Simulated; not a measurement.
# C3H11NSn: results and run times by method

C3H11NSn (SMILES CC[NH+](C)[SnH2-]) has 16 atoms, and is taken here as neutral and with spin multiplicity 1. A run at the r²SCAN-D4/def2-SVP level (137 basis functions) finished in 3.6 s, on 2 threads of an Arm Neoverse V1. Every run below took under ten seconds.

Neighbour distances include: Sn–N 2.43 Å, C–N 1.45 to 1.46 Å, C–C 1.52 Å, Sn–H 1.79 Å. Single points, computed with an electronic-structure code. Each one ran with 2 threads of an Arm Neoverse V1.

| Method | Basis | Energy (hartree) | Wall time | Notes |
| --- | --- | --- | --- | --- |
| r²SCAN-D4 | def2-SVP (137 functions) | −389.80541 | 3.6 s | no search from other starts; core potential |
| HF | STO-3G (58 functions) | −6135.61210 | 0.68 s |  |

No ratio is drawn from the two times, since the runs differ in settings.

The r²SCAN-D4/def2-SVP run was launched with `dft run input.yaml --threads 2 --pin off --max-ram 4350MiB --events-out events.jsonl --progress --plain --runs-dir runs`.

Each time is the wall time of a single run on a host shared with other jobs, which makes it rough. The times of the program are those of a development build of December 2026. Unless noted, its times include a search for a lower state from other starts. Results belong to these settings; their convergence is not shown here.
